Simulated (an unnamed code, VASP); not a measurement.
# What PBE and r²SCAN cost for LuAlB4

The system is a crystal of composition LuAlB4. A relaxation of cell and atoms at the r²SCAN level (12 atoms, 4×4×7 k mesh) took 82 min in VASP, with 1 MPI rank on an Intel Xeon.

Starting cell: 12 atoms, space group Cmmm, edges of 5.903, 5.903 and 3.504 Å, angles of 90°, 90° and 103.7°, 9.88 Å³ per atom. Relaxation of cell and atoms, computed with VASP 6.6.1. Settings: plane waves to 660 eV with PAW (Al, B, Lu); a 4×4×7 k mesh; no spin polarisation. r²SCAN took 82 min with 1 MPI rank on an Intel Xeon. Result: relaxed volume 9.79 Å³/atom, no gap.

The time of r²SCAN includes a first relaxation with PBE, which took 12 min.

Starting cell: 12 atoms, space group Cmmm, edges of 5.882, 5.882 and 3.487 Å, angles of 90°, 90° and 103.7°, 9.76 Å³ per atom. Relaxation of cell and atoms, run with the unnamed code. Settings: plane waves to 420 eV with PAW; an 8×8×12 k mesh; no spin polarisation; PBE. Result: relaxed volume 9.83 Å³/atom, no gap.

Each step of the r²SCAN run was launched with `mpirun -np 1 vasp_std > vasp.out`.

Each time is the wall time of a single run on a shared host, where other jobs can slow it. The results hold for the settings shown, and need not be converged.
